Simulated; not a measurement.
# How long does HSE06 take for VSi16C16?

The system is a supercell of composition VSi16C16. A run at the HSE06 level (33 atoms, 1×1×1 shifted k mesh) took 14 s, on one NVIDIA H100 GPU and 4 threads of an AMD EPYC 7R13 (Zen 3).

Cell: 33 atoms, edges of 6.156, 6.156 and 10.076 Å, angles of 90°, 90° and 120°, 10.02 Å³ per atom. Single points with forces, populations and analysis of states, computed with an electronic-structure code. Settings: a 1×1×1 shifted k mesh; spin-polarised; symmetry off.
- r²SCAN (plane waves to 500 eV with PAW): 28 s on 4 threads of an AMD EPYC 7R13 (Zen 3); gap 1.00 eV, largest force 0.354 eV/Å, net moment 1.00 μB
- HSE06 (plane waves to 420 eV with PAW): 14 s on one NVIDIA H100 GPU and 4 threads of an AMD EPYC 7R13 (Zen 3); largest force 0.448 eV/Å

No ratio is drawn from the two times, since the runs differ in hardware and settings. At one k point in this cell, the results of HSE06 may be off.

The HSE06 run was launched with `dft run in.yaml --threads 4 --pin off --max-ram 61750MiB --runs-dir r --events-out ev --progress --plain --backend cuda --devices 0, --max-vram 37GiB`.

Times are wall-clock times, each measured once on a shared host, where other jobs can slow it. Other jobs may have used the GPU too. The program was a development build of December 2026, and later builds may differ in speed. With spin, its times can include a search for a lower state. Gaps lie between the cell's highest filled and lowest empty level on the k mesh. The 1×1×1 mesh is coarse, and a denser one would cost more. Results belong to these settings; their convergence is not shown here.
